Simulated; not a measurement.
C4H6F4 at 11 levels of theory: results, times and hardware

C4H6F4 (SMILES CC(F)(CF)C(F)F) has 14 atoms, and is taken here as neutral and with spin multiplicity 1. A run at the CCSD(T)/def2-TZVPP level (332 basis functions) needed 28 s, on one NVIDIA H100 GPU and 2 threads of an AMD EPYC 7R13 (Zen 3). Every run below took under a minute.

Neighbour distances: C–F 1.35 to 1.39 Å, C–C 1.51 to 1.53 Å, C–H 1.09 Å. Single points, run with an electronic-structure code. Each one ran with one NVIDIA H100 GPU and 2 threads of an AMD EPYC 7R13 (Zen 3).

Method      Basis                       Energy (hartree)  Correlation energy (hartree)  HOMO–LUMO gap (eV)  Dipole (D)  Wall time  Notes
LDA         def2-TZVPP (332 functions)  −551.67328        –                             8.05                –           11 s
revPBE-D4   def2-TZVPP (332 functions)  −555.49097        –                             8.10                –           9.5 s
B97M-V      def2-TZVPP (332 functions)  −555.50791        –                             8.79                –           11 s
r²SCAN-D4   def2-TZVPP (332 functions)  −555.39528        –                             8.99                2.22        9.0 s      also forces
HSE06-D4    def2-TZVPP (332 functions)  −555.06357        –                             9.84                –           13 s
PBE0-D4     def2-TZVPP (332 functions)  −555.08924        –                             10.62               –           7.5 s
r²SCAN0-D4  def2-TZVPP (332 functions)  −555.32727        –                             11.40               –           12 s
PBE-QIDH    def2-TZVPP (332 functions)  −555.01254        –                             –                   –           12 s       8 frozen orbitals
MP2         def2-QZVPP (636 functions)  −554.78487        −1.80421                      –                   –           14 s       8 frozen orbitals
RPA@PBE     def2-TZVPP (332 functions)  −555.43706        −2.57528                      –                   –           11 s       8 frozen orbitals
CCSD(T)     def2-TZVPP (332 functions)  −554.71305        −1.75624                      –                   –           28 s       8 frozen orbitals

No ratio to LDA/def2-TZVPP is drawn for the higher levels, because of different settings or a GPU on a shared host.

The CCSD(T)/def2-TZVPP run was launched with:
    dft run in.yaml --threads 2 --pin off --events-out ev --progress --plain --max-ram 32768MiB --backend cuda --devices 0, --max-vram 18GiB

Each time is the wall time of a single run on a shared host, where other jobs can slow it. Other jobs may have used the GPU too. The times of the program are those of a development build of December 2026. Unless noted, its times include a search for a lower state from other starts. The results hold for the settings shown, and need not be converged.
